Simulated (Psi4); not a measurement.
The cost of calculations on CHF2O

CHF2O has 5 atoms, and is taken here with a charge of +1 and with spin multiplicity 1. A run at the CCSD/6-311+G** level (94 basis functions) needed 50 s in Psi4, on 1 thread of an Intel Xeon Platinum 8488C (Sapphire Rapids).

Neighbour distances: C–F 1.35 Å, C–O 1.32 Å, C–H 1.11 Å. Single points, computed with Psi4 1.11.

Method  Basis                     Energy (hartree)  Correlation energy (hartree)  HOMO–LUMO gap (eV)  Wall time  Hardware                                               Notes
HF      3-21G (38 functions)      −309.89688        –                             11.98               1.2 s      1 thread, Intel Xeon 6975P-C (Granite Rapids)
B3LYP   6-31G* (62 functions)     −313.01780        –                             2.02                6.9 s      1 thread, Intel Xeon 6975P-C (Granite Rapids)          Cartesian functions
CCSD    6-311+G** (94 functions)  −312.43201        −0.74652                      –                   50 s       1 thread, Intel Xeon Platinum 8488C (Sapphire Rapids)  4 frozen orbitals

No ratio to HF/3-21G is drawn for B3LYP/6-31G* or CCSD/6-311+G**, since the runs differ in hardware or settings. The T1 diagnostic reaches 0.067, so coupled cluster is less dependable here than usual.

The CCSD/6-311+G** run was launched with:
    python run_ase.py

Times are wall-clock times, each measured once on a host shared with other jobs, which makes it rough. The results hold for the settings shown, and need not be converged.
